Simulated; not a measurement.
# How long does PBE0 take for CH4N2Si?

CH4N2Si (SMILES NC1=N[SiH2]1) has 8 atoms, and is taken here as neutral and with spin multiplicity 1. A geometry optimisation at the PBE0-D4/def2-TZVP level (154 basis functions) finished in 25 s, on 1 thread of an Intel Xeon 6975P-C (Granite Rapids). Every run below took under a minute.

Neighbour distances at the start include: Si–N 1.81 Å, Si–C 1.80 Å, C–N 1.31 to 1.35 Å, Si–H 1.50 Å. Geometry optimisations, run with an electronic-structure code. Settings: def2-TZVP (154 functions). Each one ran with 1 thread of an Intel Xeon 6975P-C (Granite Rapids).
- PBE-D4: 18 s; energy −439.21661 hartree, dipole 3.00 D
- PBE0-D4: 25 s; energy −439.24483 hartree, dipole 2.95 D

No cost ratio is given, because of possibly different numbers of steps.

The PBE0-D4 run was launched with `dft run input.yaml --threads 1 --pin off --max-ram 2560MiB --backend cpu --events-out ev --progress --plain --runs-dir out`.

Times are wall-clock times, each measured once on a host shared with other jobs, which makes it rough. The program was a development build of December 2026, and later builds may differ in speed. Unless noted, its times include a search for a lower state from other starts. The results hold for the settings shown, and need not be converged.
